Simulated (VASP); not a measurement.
# Timings for Eu: PBE and HSE06

The system is a crystal of composition Eu. A run at the HSE06 level (1 atom, 6×6×6 k mesh) needed 26 min in VASP, with 4 MPI ranks on an AMD EPYC 7R13 (Zen 3).

Cell: 1 atom, space group Fm-3m, edges of 4.107 Å, angles of 60°, 48.99 Å³ per atom. Single points with populations, computed with VASP 6.6.1. Settings: plane waves to 520 eV with PAW (Eu); a 6×6×6 k mesh; spin-polarised.
- PBE+U (U = 6 eV on Eu): 22 s with 1 MPI rank on an AMD EPYC 9R45 (Zen 5); no gap, pressure −0.1 GPa, net moment 7.44 μB
- HSE06 (also fields on a grid): 26 min with 4 MPI ranks on an AMD EPYC 7R13 (Zen 3); no gap, pressure 0.2 GPa, net moment 7.44 μB

No ratio is drawn from the two times, since the runs differ in hardware and settings. The time of HSE06 includes a first step with PBE, which took 35 s. A busy host probably lengthened the run of HSE06.

Each step of the HSE06 run was launched with `mpirun -np 4 vasp_std > vasp.out`.

Each time is the wall time of a single run on a shared host, where other jobs can slow it. The results hold for the settings shown, and need not be converged.
